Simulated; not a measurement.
# C4HF4NS: results and run times by method

C4HF4NS (SMILES Fc1csc(C(F)(F)F)n1) has 11 atoms, and is taken here as neutral and with spin multiplicity 1. A run at the CCSD(T)/def2-SVP level (149 basis functions) finished in 98 s, on 2 threads of an Arm Neoverse V2. Every run below took under five minutes.

Neighbour distances include: C–S 1.72 to 1.74 Å, C–F 1.32 to 1.34 Å, C–N 1.30 to 1.35 Å, C–C 1.37 to 1.51 Å. Single points, computed with an electronic-structure code. Hardware for each run: 2 threads of an Arm Neoverse V2.

| Method | Basis | Energy (hartree) | Correlation energy (hartree) | Wall time | Notes |
| --- | --- | --- | --- | --- | --- |
| MP2 | def2-TZVPP (335 functions) | −1004.00940 | −1.97481 | 20 s | 14 frozen orbitals |
| CCSD(T) | def2-SVP (149 functions) | −1002.76823 | −1.61080 | 98 s | 14 frozen orbitals |

No ratio is drawn from the two times, since the runs differ in settings.

Another geometry was used too. Neighbour distances include: C–S 1.71 to 1.74 Å, C–F 1.32 to 1.34 Å, C–N 1.29 to 1.34 Å, C–C 1.37 to 1.49 Å. Single point, computed with an electronic-structure code. Settings: def2-SVP (149 functions); no search from other starts. r²SCAN-D4 took 4.2 s on 2 threads of an Arm Neoverse V2. Result: energy −1004.44849 hartree, HOMO–LUMO gap 4.27 eV.

The CCSD(T)/def2-SVP run was launched with `dft run input.yaml --threads 2 --pin off --max-ram 5220MiB --events-out events.jsonl --progress --plain --runs-dir runs`.

Each time is the wall time of a single run on a shared host, where other jobs can slow it. The program was a development build of December 2026, and later builds may differ in speed. Unless noted, its times include a search for a lower state from other starts. The results hold for the settings shown, and need not be converged.
